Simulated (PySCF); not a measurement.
Timings for CH6NaSSi: ωB97X and PBE0

CH6NaSSi has 10 atoms, and is taken here with a charge of +1 and with spin multiplicity 1. An NMR calculation at the PBE0/pcSseg-1 level (111 basis functions) finished in 5.8 s in PySCF, on 1 thread of an Arm Neoverse V2. Every run below took under ten seconds.

Neighbour distances include: Si–S 2.18 Å, Na–S 2.69 Å, C–S 1.83 Å, Si–H 1.48 to 1.49 Å. NMR calculation, computed with PySCF 2.14.0 (with in-house routines). Settings: pcSseg-1 (111 functions); density fitting. PBE0 took 5.8 s on 1 thread of an Arm Neoverse V2. Result: mean C shielding 168.4 ppm, mean H shielding 27.60 ppm, HOMO–LUMO gap 5.97 eV.

The geometry is the same as above. Single point, computed with PySCF 2.14.0 (with in-house routines). Settings: def2-TZVP (173 functions); density fitting. ωB97X-D3(BJ) took 6.5 s on 1 thread of an Arm Neoverse V2. Result: energy −891.65710 hartree, HOMO–LUMO gap 9.71 eV.

Times are wall-clock times, each measured once on a host shared with other jobs, which makes it rough. Results belong to these settings; their convergence is not shown here.
